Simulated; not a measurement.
# Si2O5 at 7 levels of theory: results, times and hardware

Si2O5 has 7 atoms, and is taken here with a charge of −1 and with spin multiplicity 2. A run at the CCSD(T)/def2-SVPD level (163 basis functions) finished in 3.0 min, on 4 threads of an Arm Neoverse V2, building on an earlier run.

Neighbour distances: Si–Si 2.42 Å, Si–O 1.58 to 1.70 Å, O–O 1.61 Å. Single points, run with an electronic-structure code. Settings: unrestricted; no search from other starts; started from an earlier run. Each run used 4 threads of an Arm Neoverse V2.

| Method | Basis | Energy (hartree) | Correlation energy (hartree) | Wall time | Notes |
| --- | --- | --- | --- | --- | --- |
| PBE-D4 | def2-TZVPD (286 functions) | −954.75489 | – | 6.0 s | also forces |
| r²SCAN-D4 | def2-TZVPD (286 functions) | −955.17606 | – | 11 s |  |
| B3LYP-D4 | def2-TZVPD (286 functions) | −955.43758 | – | 11 s |  |
| HSE06-D4 | def2-TZVPD (286 functions) | −954.71869 | – | 11 s |  |
| PBE0-D4 | def2-TZVPD (286 functions) | −954.74660 | – | 11 s |  |
| MP2 | def2-TZVPD (286 functions) | −953.73866 | −1.35194 | 13 s | 15 frozen orbitals |
| CCSD(T) | def2-SVPD (163 functions) | −952.93989 | −1.23122 | 3.0 min | 15 frozen orbitals |

No ratio to PBE-D4/def2-TZVPD is drawn for the higher levels, since the runs differ in settings. ⟨S²⟩ of the unrestricted determinant reaches 1.18, against 0.75 for a pure spin state. The T1 diagnostic reaches 0.075, so coupled cluster is less dependable here than usual.

The CCSD(T)/def2-SVPD run was launched with `dft run in.yaml --threads 4 --pin off --events-out ev --progress --plain --max-ram 4787MiB`.

Each time is the wall time of a single run on a shared host, where other jobs can slow it. The times of the program are those of a development build of December 2026. Results belong to these settings; their convergence is not shown here.
